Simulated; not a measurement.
# C5H9O2S at 3 levels of theory: results, times and hardware

C5H9O2S (SMILES CC=CC=[O+][S+](C)[O-]) has 17 atoms, and is taken here with a charge of +1 and with spin multiplicity 1. A run at the CCSD(T)/def2-SVP level (161 basis functions) finished in 87 s, on 2 threads of an Intel Xeon at 2.7 GHz. Every run below took under five minutes.

Neighbour distances include: S–O 1.47 to 2.01 Å, C–S 1.80 Å, C–O 1.26 Å, C–C 1.37 to 1.48 Å. Single points, run with an electronic-structure code. Each run used 2 threads of an Intel Xeon at 2.7 GHz.
- MP2 (def2-TZVPP, 385 functions; 12 frozen orbitals): 26 s; energy −743.12832 hartree, correlation energy −1.47015 hartree
- CCSD(T) (def2-SVP, 161 functions; 12 frozen orbitals): 87 s; energy −742.38979 hartree, correlation energy −1.29824 hartree

No ratio is drawn from the two times, since the runs differ in settings.

Another geometry was used too. Neighbour distances include: S–O 1.43 to 1.87 Å, C–S 1.81 Å, C–O 1.26 Å, C–C 1.36 to 1.46 Å. Single point, computed with an electronic-structure code. Settings: def2-SVP (161 functions); no search from other starts. r²SCAN-D4 took 3.9 s on 2 threads of an Intel Xeon at 2.7 GHz. Result: energy −743.64511 hartree.

The CCSD(T)/def2-SVP run was launched with `dft run input.yaml --threads 2 --pin off --max-ram 5220MiB --events-out events.jsonl --progress --plain --runs-dir runs`.

Times are wall-clock times, each measured once on a shared host, where other jobs can slow it. The times of the program are those of a development build of December 2026. Unless noted, its times include a search for a lower state from other starts. The results hold for the settings shown, and need not be converged.
